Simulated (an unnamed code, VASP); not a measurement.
# How long does r²SCAN take for Al4Sb3N?

The system is a crystal of composition Al4Sb3N. A run at the r²SCAN level (8 atoms, 6×4×4 k mesh) took 12 s in the unnamed code, on 4 threads of an Arm Neoverse V2.

Cell: 8 atoms, space group Amm2, edges of 4.003, 7.016 and 7.016 Å, angles of 71.8°, 90° and 90°, 23.41 Å³ per atom. Single points with forces, stress and bands on a path, run with the unnamed code. Settings: a 6×4×4 k mesh; no spin polarisation. Each one ran with 4 threads of an Arm Neoverse V2.

| Method | Basis | Gap (eV) | Pressure (GPa) | Largest force (eV/Å) | Wall time |
| --- | --- | --- | --- | --- | --- |
| PBE | PAW, 420 eV | none | 1.4 | 0.164 | 14 s |
| r²SCAN | PAW, 500 eV | none | 0.0 | 0.002 | 12 s |

No cost ratio is given, since the runs differ in settings.

Starting cell: 8 atoms, space group Amm2, edges of 4.011, 7.078 and 7.078 Å, angles of 71.7°, 90° and 90°, 23.85 Å³ per atom. Relaxation of cell and atoms, run with VASP 6.6.1. Settings: plane waves to 660 eV with PAW (Al, N, Sb); a 6×4×4 k mesh; no spin polarisation; r²SCAN with 1 MPI rank on an Intel Xeon. Result: relaxed volume 23.45 Å³/atom, no gap.

The r²SCAN (unnamed code) run was launched with `dft run input.yaml --threads 4 --pin off --max-ram 6451MiB --backend cpu --events-out ev --progress --plain --runs-dir out`.

Each time is the wall time of a single run on a shared host, where other jobs can slow it. The unnamed code was a development build of December 2026, and later builds may differ in speed. The results hold for the settings shown, and need not be converged.
